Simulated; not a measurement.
# CH6AlF at 2 levels of theory: results, times and hardware

CH6AlF has 9 atoms, and is taken here as neutral and with spin multiplicity 1. A geometry optimisation at the B3LYP-D4/def2-SVP level (76 basis functions) needed 16 s, on 1 thread of an Intel Xeon 6975P-C (Granite Rapids). Every run below took under five minutes.

Neighbour distances at the start: Al–C 1.96 Å, Al–H 1.57 to 1.59 Å, F–H 0.93 Å, C–H 1.10 Å. No bond of normal length joins CH5Al and HF, which come within 1.86 Å. Geometry optimisation, run with an electronic-structure code. Settings: def2-SVP (76 functions). B3LYP-D4 took 16 s on 1 thread of an Intel Xeon 6975P-C (Granite Rapids). Result: energy −383.82930 hartree, dipole 0.89 D.

Neighbour distances at the start: Al–C 1.95 Å, Al–H 1.58 to 1.60 Å, F–H 0.94 Å, C–H 1.10 Å. No bond of normal length joins CH5Al and HF, which come within 1.86 Å. Geometry optimisation, run with an electronic-structure code. Settings: 6-31G* (61 functions). r²SCAN took 2.3 min on 1 thread of an Arm Neoverse V1. Result: energy −383.90642 hartree, dipole 1.64 D.

The B3LYP-D4/def2-SVP run was launched with `dft run input.yaml --threads 1 --pin off --max-ram 2048MiB --backend cpu --events-out ev --progress --plain --runs-dir out`.

Each time is the wall time of a single run on a shared host, where other jobs can slow it. The times of the program are those of a development build of December 2026. Unless noted, its times include a search for a lower state from other starts. The results hold for the settings shown, and need not be converged.
